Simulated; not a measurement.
# The cost of calculations on C3H9AlSSi

C3H9AlSSi (SMILES [AlH2][S][SiH2]C1CC1) has 15 atoms, and is taken here as neutral and with spin multiplicity 1. A run at the CCSD(T)/def2-SVP level (141 basis functions) finished in 13 s, on 4 threads of an Intel Xeon Platinum 8175M (Skylake).

Neighbour distances include: Si–S 2.13 Å, Al–S 2.25 Å, Si–C 1.89 Å, C–C 1.50 to 1.56 Å. Single points, run with an electronic-structure code. Each one ran with 4 threads of an Intel Xeon Platinum 8175M (Skylake).

| Method | Basis | Energy (hartree) | Correlation energy (hartree) | Wall time | Notes |
| --- | --- | --- | --- | --- | --- |
| MP2 | def2-TZVPP (345 functions) | −1048.22320 | −0.89556 | 11 s | 18 frozen orbitals |
| CCSD(T) | def2-SVP (141 functions) | −1047.68967 | −0.81515 | 13 s | 18 frozen orbitals |

No ratio is drawn from the two times, since the runs differ in settings.

Another geometry was used too. Neighbour distances include: Si–S 2.16 Å, Al–S 2.19 Å, Si–C 1.89 Å, C–C 1.49 to 1.50 Å. Single point, computed with an electronic-structure code. Settings: def2-SVP (141 functions); no search from other starts. r²SCAN-D4 took 1.9 s on 4 threads of an Intel Xeon Platinum 8175M (Skylake). Result: energy −1049.33553 hartree.

The CCSD(T)/def2-SVP run was launched with `dft run input.yaml --threads 4 --pin off --max-ram 7830MiB --events-out events.jsonl --progress --plain --runs-dir runs`.

Times are wall-clock times, each measured once on a host shared with other jobs, which makes it rough. The program was a development build of December 2026, and later builds may differ in speed. Unless noted, its times include a search for a lower state from other starts. Results belong to these settings; their convergence is not shown here.
